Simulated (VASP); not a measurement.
Timings for Be7S: PBE and r²SCAN

The system is a crystal of composition Be7S. A run at the r²SCAN level (8 atoms, 12×12×6 k mesh) finished in 11 min in VASP, with 1 MPI rank on an AMD EPYC (Zen 5).

Cell: 8 atoms, space group P312, edges of 3.726, 3.726 and 6.766 Å, angles of 90°, 90° and 120°, 10.17 Å³ per atom. Single points with forces and stress, run with VASP 6.6.1. Settings: a 12×12×6 k mesh; no spin polarisation.

Method  Basis                Gap (eV)  Pressure (GPa)  Largest force (eV/Å)  Wall time  Hardware
PBE     PAW (Be, S), 520 eV  none      0.1             0.004                 2.0 min    1 MPI rank, Intel Xeon Platinum 8259CL (Cascade Lake)
r²SCAN  PAW (Be, S), 660 eV  none      0.3             0.042                 11 min     1 MPI rank, AMD EPYC (Zen 5)

No ratio is drawn from the two times, since the runs differ in hardware and settings. The time of r²SCAN includes a first step with PBE, which took 2.5 min.

Each step of the r²SCAN run was launched with:
    mpirun -np 1 vasp_std > vasp.out

Each time is the wall time of a single run on a shared host, where other jobs can slow it. Results belong to these settings; their convergence is not shown here.
